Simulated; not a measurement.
# How long does r²SCAN take for Sr7ZrSi6O21?

The system is a periodic cell of composition Sr7ZrSi6O21. A run at the r²SCAN level (35 atoms, 3×3×3 k mesh) needed 43 s, on 1 thread of an AMD EPYC 9R45 (Zen 5). Every run below took under a minute.

Cell: 35 atoms, space group R-3, edges of 8.518 Å, angles of 106.1°, 15.06 Å³ per atom. Single points with forces, stress, populations and field gradients, computed with an electronic-structure code. Settings: a 3×3×3 k mesh; no spin polarisation. Each one ran with 1 thread of an AMD EPYC 9R45 (Zen 5).

| Method | Basis | Gap (eV) | Pressure (GPa) | Largest force (eV/Å) | Wall time |
| --- | --- | --- | --- | --- | --- |
| PBE | PAW, 420 eV | 4.44 | −0.5 | 0.186 | 25 s |
| r²SCAN | PAW, 500 eV | 5.02 | −4.1 | 0.393 | 43 s |

No ratio is drawn from the two times, since the runs differ in settings.

The r²SCAN run was launched with `dft run input.yaml --threads 1 --pin off --max-ram 2560MiB --backend cpu --events-out ev --progress --plain --runs-dir out`.

Each time is the wall time of a single run on a host shared with other jobs, which makes it rough. The program was a development build of December 2026, and later builds may differ in speed. Gaps are read on the k mesh, which can miss the band edges. The results hold for the settings shown, and need not be converged.
